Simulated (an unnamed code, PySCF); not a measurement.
# What LDA and CCSD(T) cost for C3H3F3

C3H3F3 (SMILES FC=C(F)CF) has 9 atoms, and is taken here as neutral and with spin multiplicity 1. A run at the CCSD(T)/def2-TZVPP level (228 basis functions) took 2.7 min in the unnamed code, on 4 threads of an Arm Neoverse V1.

Neighbour distances: C–F 1.33 to 1.37 Å, C–C 1.32 to 1.49 Å, C–H 1.08 to 1.10 Å. Single points, run with the unnamed code. Hardware for each run: 4 threads of an Arm Neoverse V1.

| Method | Basis | Energy (hartree) | Correlation energy (hartree) | HOMO–LUMO gap (eV) | Dipole (D) | Wall time | Notes |
| --- | --- | --- | --- | --- | --- | --- | --- |
| LDA | def2-TZVPP (228 functions) | −412.81784 | – | 5.48 | – | 1.0 s |  |
| BLYP-D4 | def2-TZVPP (228 functions) | −415.72722 | – | 5.52 | – | 1.6 s |  |
| B97M-V | def2-TZVPP (228 functions) | −415.67600 | – | 6.14 | – | 7.5 s |  |
| r²SCAN-D4 | def2-TZVPP (228 functions) | −415.59157 | – | 6.02 | 1.45 | 3.9 s | also forces |
| BHLYP-D4 | def2-TZVPP (228 functions) | −415.60633 | – | 10.18 | – | 2.3 s |  |
| HSE06-D4 | def2-TZVPP (228 functions) | −415.34410 | – | 7.09 | – | 2.4 s |  |
| PBE0-D4 | def2-TZVPP (228 functions) | −415.36269 | – | 7.88 | – | 2.2 s |  |
| B2PLYP | def2-TZVPP (228 functions) | −415.52034 | – | – | – | 4.1 s | 6 frozen orbitals |
| MP2 | def2-QZVPP (432 functions) | −415.13450 | −1.32172 | – | – | 17 s | 6 frozen orbitals |
| RPA@PBE | def2-TZVPP (228 functions) | −415.59726 | −1.87374 | – | – | 4.4 s | 6 frozen orbitals |
| CCSD(T) | def2-TZVPP (228 functions) | −415.07858 | −1.28400 | – | – | 2.7 min | 6 frozen orbitals |

At the same numerical settings on the same kind of machine, B2PLYP/def2-TZVPP took about 4.1 times as long as LDA/def2-TZVPP, RPA@PBE/def2-TZVPP about 4.4 times and CCSD(T)/def2-TZVPP about 160 times. No ratio to LDA/def2-TZVPP is drawn for r²SCAN-D4/def2-TZVPP or MP2/def2-QZVPP, since the runs differ in settings.

Another geometry was used too. Neighbour distances: C–F 1.33 to 1.38 Å, C–C 1.32 to 1.48 Å, C–H 1.08 to 1.09 Å. Single points, run with PySCF 2.14.0.

| Method | Basis | Energy (hartree) | Correlation energy (hartree) | HOMO–LUMO gap (eV) | Dipole (D) | Hardware | Notes |
| --- | --- | --- | --- | --- | --- | --- | --- |
| SVWN5 | def2-SVP (99 functions) | −412.32827 | – | 5.06 | 1.64 | 1 thread, Intel Xeon at 2.5 GHz (Skylake/Cascade Lake) | also forces |
| HF | def2-SVP (99 functions) | −413.28436 | – | 14.70 | 2.09 | 1 thread, Intel Xeon at 2.5 GHz (Skylake/Cascade Lake) | also forces |
| PBE0 | def2-SVP (99 functions) | −414.86123 | – | 7.53 | 1.76 | 1 thread, Intel Xeon at 2.5 GHz (Skylake/Cascade Lake) | also forces |
| MP2 | ANO-RCC-VDZP (99 functions) | −415.04529 | −0.96975 | – | – | 1 thread, Intel Xeon at 2.6 GHz (Ice Lake) | 6 frozen orbitals; sfX2C |
| CCSD | 6-31G* (90 functions) | −414.51065 | −0.90747 | – | – | 1 thread, Intel Xeon at 2.5 GHz (Skylake/Cascade Lake) | 6 frozen orbitals |

The CCSD(T)/def2-TZVPP run was launched with `dft run in.yaml --threads 4 --pin off --events-out ev --progress --plain --max-ram 10444MiB`.

Each time is the wall time of a single run on a host shared with other jobs, which makes it rough. The unnamed code was a development build of December 2026, and later builds may differ in speed. Unless noted, its times include a search for a lower state from other starts. Results belong to these settings; their convergence is not shown here.
